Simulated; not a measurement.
# Timings for Ga32Sb33: PBEsol and HSE06

The system is a supercell of composition Ga32Sb33 with a charge of −2 per cell. A run at the HSE06 level (65 atoms, 1×1×1 shifted k mesh) finished in 2.2 min, on one NVIDIA GB200 GPU and 8 threads of an Arm Neoverse V2. Every run below took under five minutes.

Cell: 65 atoms, edges of 12.227 Å, angles of 90°, 28.12 Å³ per atom. Single point with forces, populations and analysis of states, computed with an electronic-structure code. Settings: plane waves to 420 eV with PAW; a 1×1×1 shifted k mesh; spin-polarised; symmetry off. HSE06 took 2.2 min on one NVIDIA GB200 GPU and 8 threads of an Arm Neoverse V2. Result: largest force 0.235 eV/Å.

At one k point in this cell, the results of HSE06 may be off.

Starting cell: 65 atoms, edges of 12.227 Å, angles of 90°, 28.12 Å³ per atom. Its atoms' positions may differ from those above. Relaxation of the atoms, run with an electronic-structure code. Further output: populations. Settings: plane waves to 420 eV with PAW; a 1×1×1 shifted k mesh; spin-polarised; symmetry off. PBEsol took 51 s on one NVIDIA H100 GPU and 11 threads of an AMD EPYC 7R13 (Zen 3). Result: gap 0.03 eV, net moment 0.57 μB.

The HSE06 run was launched with `dft run in.yaml --threads 8 --pin off --max-ram 118750MiB --runs-dir r --events-out ev --progress --plain --backend cuda --devices 0, --max-vram 170GiB`.

Each time is the wall time of a single run on a host shared with other jobs, which makes it rough. Other jobs may have used the GPU too. The times of the program are those of a development build of December 2026. With spin, its times can include a search for a lower state. Gaps lie between the cell's highest filled and lowest empty level on the k mesh. Results belong to these settings; their convergence is not shown here.
